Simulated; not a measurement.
Timings for Pt2Au3: PBE, CCSD(T) and more

Pt2Au3 has 5 atoms, and is taken here with a charge of +1 and with spin multiplicity 1. A run at the CCSD(T)/def2-SVP level (160 basis functions) took 10 min, on 4 threads of an Intel Xeon at 2.5 GHz, building on an earlier run.

Neighbour distances: Au–Au 2.75 Å, Pt–Au 2.54 to 2.79 Å, Pt–Pt 2.51 Å. Single points, computed with an electronic-structure code. Settings: no search from other starts; core potential; started from an earlier run. Each run used 4 threads of an Intel Xeon at 2.5 GHz.

Method     Basis                      Energy (hartree)  Correlation energy (hartree)  HOMO–LUMO gap (eV)  Wall time  Notes
LDA        def2-TZVP (200 functions)  −644.81654        –                             0.04                4.4 s
PBE-D4     def2-TZVP (200 functions)  −645.95268        –                             0.11                9.1 s      also forces
r²SCAN-D4  def2-TZVP (200 functions)  −645.99495        –                             0.30                14 s
B3LYP-D4   def2-TZVP (200 functions)  −645.94898        –                             1.60                13 s
BHLYP-D4   def2-TZVP (200 functions)  −644.99607        –                             3.73                18 s
PBE0-D4    def2-TZVP (200 functions)  −645.67816        –                             1.99                14 s
MP2        def2-TZVP (200 functions)  −643.21464        −2.21222                      –                   76 s       no frozen orbitals
CCSD(T)    def2-SVP (160 functions)   −642.70882        −1.74637                      –                   10 min     no frozen orbitals

No ratio to PBE-D4/def2-TZVP is drawn for the higher levels, since the runs differ in settings.

The CCSD(T)/def2-SVP run was launched with:
    dft run in.yaml --threads 4 --pin off --events-out ev --progress --plain --max-ram 4787MiB

Each time is the wall time of a single run on a shared host, where other jobs can slow it. The times of the program are those of a development build of December 2026. Results belong to these settings; their convergence is not shown here.
